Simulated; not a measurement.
# What HF and r²SCAN cost for C4H4Li

C4H4Li has 9 atoms, and is taken here as neutral and with spin multiplicity 2. A run at the r²SCAN-D4/def2-SVP level (85 basis functions) needed 3.3 s, on 2 threads of an Intel Xeon at 2.7 GHz. Every run below took under ten seconds.

Neighbour distances: C–C 1.37 to 1.54 Å, Li–C 1.94 to 2.53 Å, C–H 1.08 to 1.09 Å. Single points, run with an electronic-structure code. Settings: unrestricted. Each one ran with 2 threads of an Intel Xeon at 2.7 GHz.

| Method | Basis | Energy (hartree) | Wall time | Notes |
| --- | --- | --- | --- | --- |
| r²SCAN-D4 | def2-SVP (85 functions) | −162.00344 | 3.3 s | no search from other starts |
| HF | STO-3G (29 functions) | −159.14185 | 0.59 s |  |

No cost ratio is given, since the runs differ in settings. ⟨S²⟩ of the unrestricted determinant reaches 1.01, against 0.75 for a pure spin state.

The r²SCAN-D4/def2-SVP run was launched with `dft run input.yaml --threads 2 --pin off --max-ram 4350MiB --events-out events.jsonl --progress --plain --runs-dir runs`.

Each time is the wall time of a single run on a host shared with other jobs, which makes it rough. The program was a development build of December 2026, and later builds may differ in speed. Unless noted, its times include a search for a lower state from other starts. Results belong to these settings; their convergence is not shown here.
